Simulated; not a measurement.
# Al2H4O5: results and run times by method

Al2H4O5 has 11 atoms, and is taken here as neutral and with spin multiplicity 3, which need not be its ground state. A run at the PBE0-D4/def2-TZVP level (253 basis functions) took 26 s, on 4 threads of an Arm Neoverse V2. Every run below took under a minute.

Neighbour distances: Al–O 1.69 to 1.70 Å, O–H 0.96 Å. Single points, run with an electronic-structure code. Settings: def2-TZVP (253 functions); unrestricted; no search from other starts. Each one ran with 4 threads of an Arm Neoverse V2.

| Method | Energy (hartree) | Wall time | Notes |
| --- | --- | --- | --- |
| PBE-D4 | −863.07052 | 8.5 s | started from an earlier run |
| r²SCAN-D4 | −863.49277 | 27 s | started from an earlier run |
| PBE0-D4 | −863.07543 | 26 s |  |

No ratio to PBE-D4 is drawn for r²SCAN-D4 or PBE0-D4, because of different settings or a start from an earlier run.

The PBE0-D4 run was launched with `dft run in.yaml --threads 4 --pin off --events-out ev --progress --plain --max-ram 4787MiB`.

Times are wall-clock times, each measured once on a shared host, where other jobs can slow it. The program was a development build of December 2026, and later builds may differ in speed. The results hold for the settings shown, and need not be converged.
